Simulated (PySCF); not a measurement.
# DyNH3I3: results and run times by method

DyNH3I3 has 8 atoms, and is taken here with a charge of +1 and with spin multiplicity 1. A run at the B3LYP level (137 basis functions) needed 29 s in PySCF, on 4 threads of an Intel Xeon at 2.5 GHz (Skylake/Cascade Lake), building on an earlier run. Every run below took under a minute.

Neighbour distances: Dy–I 2.69 Å, Dy–N 2.35 Å, N–H 1.03 Å. Single points with forces, computed with PySCF 2.14.0. Settings: Dy lcecp-2-SVP with ECP54, I def2-SVP with ECP28, N def2-SVP, H def2-SVP (137 functions); density fitting; 8 f electrons in the core, outside the multiplicity; started from an earlier run. Each run used 4 threads of an Intel Xeon at 2.5 GHz (Skylake/Cascade Lake).
- HF: 18 s; energy −989.63864 hartree, HOMO–LUMO gap 10.05 eV
- B3LYP: 29 s; energy −993.93806 hartree, HOMO–LUMO gap 4.28 eV

No cost ratio is given, because of a start from an earlier run.

The B3LYP run was launched with `OMP_NUM_THREADS=4 python run.py`.

Times are wall-clock times, each measured once on a host shared with other jobs, which makes it rough. Results belong to these settings; their convergence is not shown here.
